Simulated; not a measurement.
# C5H5Cl: results and run times by method

C5H5Cl (SMILES CC1=C(Cl)C=C1) has 11 atoms, and is taken here as neutral and with spin multiplicity 1. A run at the CCSD(T)/def2-TZVPP level (267 basis functions) finished in 3.5 min, on 4 threads of an Arm Neoverse V1.

Neighbour distances: C–Cl 1.69 Å, C–C 1.33 to 1.58 Å, C–H 1.08 to 1.10 Å. Single points, run with an electronic-structure code. Each one ran with 4 threads of an Arm Neoverse V1.

| Method | Basis | Energy (hartree) | Correlation energy (hartree) | HOMO–LUMO gap (eV) | Dipole (D) | Wall time | Notes |
| --- | --- | --- | --- | --- | --- | --- | --- |
| BLYP-D4 | def2-TZVPP (267 functions) | −653.62474 | – | 1.89 | – | 2.5 s |  |
| revPBE-D4 | def2-TZVPP (267 functions) | −653.59039 | – | 1.91 | – | 2.5 s |  |
| B97M-V | def2-TZVPP (267 functions) | −653.58045 | – | 2.20 | – | 10 s |  |
| r²SCAN-D4 | def2-TZVPP (267 functions) | −653.54292 | – | 2.09 | 1.52 | 6.0 s | also forces |
| HSE06-D4 | def2-TZVPP (267 functions) | −653.29343 | – | 3.08 | – | 3.7 s |  |
| LC-ωPBE | def2-TZVPP (267 functions) | −653.42482 | – | 8.87 | – | 2.9 s |  |
| PBE0-D4 | def2-TZVPP (267 functions) | −653.31288 | – | 3.87 | – | 3.3 s |  |
| PBE-QIDH | def2-TZVPP (267 functions) | −653.18555 | – | – | – | 6.5 s | 10 frozen orbitals |
| MP2 | def2-QZVPP (505 functions) | −652.76968 | −1.05845 | – | – | 33 s | 10 frozen orbitals |
| RPA@PBE | def2-TZVPP (267 functions) | −653.22907 | −1.59847 | – | – | 6.0 s | 10 frozen orbitals |
| CCSD(T) | def2-TZVPP (267 functions) | −652.77411 | −1.08395 | – | – | 3.5 min | 10 frozen orbitals |

With matching settings and hardware, PBE-QIDH/def2-TZVPP took about 2.7 times as long as BLYP-D4/def2-TZVPP, RPA@PBE/def2-TZVPP about 2.5 times and CCSD(T)/def2-TZVPP about 85 times. No ratio to BLYP-D4/def2-TZVPP is drawn for r²SCAN-D4/def2-TZVPP or MP2/def2-QZVPP, since the runs differ in settings.

The CCSD(T)/def2-TZVPP run was launched with `dft run in.yaml --threads 4 --pin off --events-out ev --progress --plain --max-ram 10444MiB`.

Each time is the wall time of a single run on a shared host, where other jobs can slow it. The program was a development build of December 2026, and later builds may differ in speed. Unless noted, its times include a search for a lower state from other starts. The results hold for the settings shown, and need not be converged.
